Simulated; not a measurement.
# The cost of calculations on C8H16

C8H16 has 24 atoms, and is taken here with a charge of +1 and with spin multiplicity 2. A run at the CCSD(T)/def2-TZVPP level (472 basis functions) needed 9.6 min, on one NVIDIA H100 GPU and 5 threads of an AMD EPYC 7R13 (Zen 3).

Neighbour distances: C–C 1.52 to 1.53 Å, C–H 1.09 to 1.10 Å. Single points, computed with an electronic-structure code. Settings: unrestricted. Hardware for each run: one NVIDIA H100 GPU and 5 threads of an AMD EPYC 7R13 (Zen 3).

| Method | Basis | Energy (hartree) | Correlation energy (hartree) | Wall time | Notes |
| --- | --- | --- | --- | --- | --- |
| PBE-D4 | def2-TZVPP (472 functions) | −313.83726 | – | 51 s |  |
| r²SCAN-D4 | def2-TZVPP (472 functions) | −314.07299 | – | 36 s |  |
| B3LYP-D4 | def2-TZVPP (472 functions) | −314.29810 | – | 40 s |  |
| PBE0-D4 | def2-TZVPP (472 functions) | −313.88445 | – | 27 s |  |
| ωB97M-V | def2-TZVPP (472 functions) | −314.06790 | – | 33 s |  |
| B2PLYP | def2-TZVPP (472 functions) | −313.94165 | – | 38 s | 8 frozen orbitals |
| MP2 | def2-QZVPP (936 functions) | −313.49187 | −1.45666 | 1.9 min | 8 frozen orbitals |
| CCSD(T) | def2-TZVPP (472 functions) | −313.54363 | −1.52301 | 9.6 min | 8 frozen orbitals |

No ratio to PBE-D4/def2-TZVPP is drawn for the higher levels, because of different settings or searches for a lower state. The T1 diagnostic reaches 0.046, so coupled cluster is less dependable here than usual. A busy host probably lengthened the runs of B3LYP-D4/def2-TZVPP, PBE0-D4/def2-TZVPP and CCSD(T)/def2-TZVPP.

The CCSD(T)/def2-TZVPP run was launched with `dft run in.yaml --threads 5 --pin off --events-out ev --progress --plain --max-ram 66560MiB --backend cuda --devices 0, --max-vram 37GiB`.

Each time is the wall time of a single run on a host shared with other jobs, which makes it rough. Other jobs may have used the GPU too. The times of the program are those of a development build of December 2026. Unless noted, its times include a search for a lower state from other starts. The results hold for the settings shown, and need not be converged.
